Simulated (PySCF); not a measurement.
# PrN4H8: results and run times by method

PrN4H8 has 13 atoms, and is taken here with a charge of −1 and with spin multiplicity 1. A run at the ωB97X level (129 basis functions) finished in 14 s in PySCF, on 2 threads of an Arm Neoverse V1, building on an earlier run. Every run below took under a minute.

Neighbour distances: Pr–N 2.35 Å, N–H 1.02 Å. Single points with forces, computed with PySCF 2.14.0. Settings: Pr lcecp-1-SVP with ECP48, N def2-SVP, H def2-SVP (129 functions); density fitting; 2 f electrons in the core, outside the multiplicity; started from an earlier run. Each one ran with 2 threads of an Arm Neoverse V1.
- HF: 4.7 s; energy −254.82251 hartree, HOMO–LUMO gap 9.77 eV
- ωB97X: 14 s; energy −256.59724 hartree, HOMO–LUMO gap 8.58 eV

No cost ratio is given, because of a start from an earlier run.

The ωB97X run was launched with `OMP_NUM_THREADS=2 python run.py`.

Times are wall-clock times, each measured once on a shared host, where other jobs can slow it. The results hold for the settings shown, and need not be converged.
